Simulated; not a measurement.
# BSiH4I: results and run times by method

BSiH4I has 7 atoms, and is taken here as neutral and with spin multiplicity 1. A run at the CCSD(T)/def2-TZVPP level (179 basis functions) needed 64 s, on 2 threads of an Arm Neoverse V1.

Neighbour distances: Si–I 2.42 Å, B–Si 1.88 Å, Si–H 1.49 to 1.73 Å, B–H 1.19 to 1.35 Å. Single points, computed with an electronic-structure code. Settings: def2-TZVPP (179 functions); core potential. Hardware for each run: 2 threads of an Arm Neoverse V1.
- PBE-D4: 2.0 s; energy −614.25960 hartree
- r²SCAN-D4: 4.2 s; energy −614.53591 hartree
- B3LYP-D4: 2.7 s; energy −614.59700 hartree
- PBE0-D4: 3.0 s; energy −614.32095 hartree, HOMO–LUMO gap 5.52 eV
- ωB97M-V: 10 s; energy −614.39739 hartree
- CCSD(T) (10 frozen orbitals): 64 s; energy −613.36978 hartree, correlation energy −0.76611 hartree

With matching settings and hardware, r²SCAN-D4 took about 2.1 times as long as PBE-D4, ωB97M-V about 4.9 times and CCSD(T) about 31 times.

The CCSD(T) run was launched with `dft run in.yaml --threads 2 --pin off --events-out ev --progress --plain --max-ram 4352MiB`.

Each time is the wall time of a single run on a shared host, where other jobs can slow it. The program was a development build of December 2026, and later builds may differ in speed. Unless noted, its times include a search for a lower state from other starts. The results hold for the settings shown, and need not be converged.
